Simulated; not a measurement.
# What PBE and CCSD(T) cost for SiH6OClF

SiH6OClF has 10 atoms, and is taken here as neutral and with spin multiplicity 1. A run at the CCSD(T)/def2-TZVPP level (230 basis functions) finished in 1.7 min, on 4 threads of an Arm Neoverse V1.

Neighbour distances: Si–Cl 2.35 Å, Si–F 1.61 Å, Si–H 1.48 to 1.64 Å, O–H 0.97 to 1.19 Å. No bond of normal length joins SiH3ClF and H3O, which come within 1.04 Å. The geometry comes from a search for a transition state. Single points, computed with an electronic-structure code. Each run used 4 threads of an Arm Neoverse V1.

| Method | Basis | Energy (hartree) | Correlation energy (hartree) | HOMO–LUMO gap (eV) | Wall time | Notes |
| --- | --- | --- | --- | --- | --- | --- |
| BLYP-D4 | def2-TZVPP (230 functions) | −928.46298 | – | – | 1.8 s |  |
| PBE-D4 | def2-TZVPP (230 functions) | −927.97403 | – | – | 1.8 s |  |
| B97M-V | def2-TZVPP (230 functions) | −928.23100 | – | – | 7.0 s |  |
| r²SCAN-D4 | def2-TZVPP (230 functions) | −928.35492 | – | – | 3.5 s |  |
| HF | STO-3G (34 functions) | −915.42017 | – | – | 0.10 s |  |
| B3LYP-D4 | def2-TZVPP (230 functions) | −928.53950 | – | – | 2.3 s |  |
| PBE0-D4 | def2-TZVPP (230 functions) | −928.03708 | – | 6.59 | 2.6 s |  |
| ωB97M-V | def2-TZVPP (230 functions) | −928.37252 | – | – | 7.5 s |  |
| PBE-QIDH | def2-TZVPP (230 functions) | −927.84316 | – | – | 4.5 s | 12 frozen orbitals |
| MP2 | def2-QZVPP (434 functions) | −927.30732 | −0.96388 | – | 18 s | 12 frozen orbitals |
| RPA@PBE | def2-TZVPP (230 functions) | −927.68257 | −1.43129 | – | 4.3 s | 12 frozen orbitals |
| CCSD(T) | def2-TZVPP (230 functions) | −927.26865 | −0.95606 | – | 1.7 min | 12 frozen orbitals |

With matching settings and hardware, PBE-QIDH/def2-TZVPP took about 2.5 times as long as PBE-D4/def2-TZVPP, RPA@PBE/def2-TZVPP about 2.4 times and CCSD(T)/def2-TZVPP about 58 times. No ratio to PBE-D4/def2-TZVPP is drawn for MP2/def2-QZVPP, since the runs differ in settings.

The CCSD(T)/def2-TZVPP run was launched with `dft run in.yaml --threads 4 --pin off --events-out ev --progress --plain --max-ram 9574MiB`.

Each time is the wall time of a single run on a shared host, where other jobs can slow it. The program was a development build of December 2026, and later builds may differ in speed. Unless noted, its times include a search for a lower state from other starts. Results belong to these settings; their convergence is not shown here.
